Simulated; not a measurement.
# CN2OS at 11 levels of theory: results, times and hardware

CN2OS (SMILES N#N.O=C=S) has 5 atoms, and is taken here as neutral and with spin multiplicity 1. A run at the CCSD(T)/def2-TZVPPD level (202 basis functions) took 41 s, on 4 threads of an Arm Neoverse V2.

Neighbour distances: C–S 1.56 Å, N–N 1.09 Å, C–O 1.15 Å. No bond of normal length joins N2 and COS, which come within 3.37 Å. Single points, computed with an electronic-structure code. Each run used 4 threads of an Arm Neoverse V2.

| Method | Basis | Energy (hartree) | Correlation energy (hartree) | Wall time | Notes |
| --- | --- | --- | --- | --- | --- |
| PBE-D4 | def2-TZVPPD (202 functions) | −620.77397 | – | 1.1 s |  |
| revPBE-D4 | def2-TZVPPD (202 functions) | −621.06430 | – | 1.1 s |  |
| B97M-V | def2-TZVPPD (202 functions) | −621.03801 | – | 4.4 s |  |
| r²SCAN-D4 | def2-TZVPPD (202 functions) | −621.03579 | – | 2.4 s |  |
| HF | STO-3G (29 functions) | −611.89637 | – | 0.10 s |  |
| B3LYP-D4 | def2-TZVPPD (202 functions) | −621.19867 | – | 1.8 s |  |
| HSE06-D4 | def2-TZVPPD (202 functions) | −620.77053 | – | 1.9 s |  |
| ωB97M-V | def2-TZVPPD (202 functions) | −621.10719 | – | 4.7 s |  |
| B2PLYP | def2-TZVPPD (202 functions) | −620.90872 | – | 2.9 s | 9 frozen orbitals |
| MP2 | def2-QZVPPD (334 functions) | −620.33357 | −0.98380 | 7.0 s | 9 frozen orbitals |
| CCSD(T) | def2-TZVPPD (202 functions) | −620.30147 | −0.97106 | 41 s | 9 frozen orbitals |

At the same numerical settings on the same kind of machine, ωB97M-V/def2-TZVPPD took about 4.3 times as long as PBE-D4/def2-TZVPPD, B2PLYP/def2-TZVPPD about 2.6 times and CCSD(T)/def2-TZVPPD about 37 times. No ratio to PBE-D4/def2-TZVPPD is drawn for MP2/def2-QZVPPD, since the runs differ in settings.

The CCSD(T)/def2-TZVPPD run was launched with `dft run in.yaml --threads 4 --pin off --events-out ev --progress --plain --max-ram 9574MiB`.

Each time is the wall time of a single run on a host shared with other jobs, which makes it rough. The program was a development build of December 2026, and later builds may differ in speed. Unless noted, its times include a search for a lower state from other starts. The results hold for the settings shown, and need not be converged.
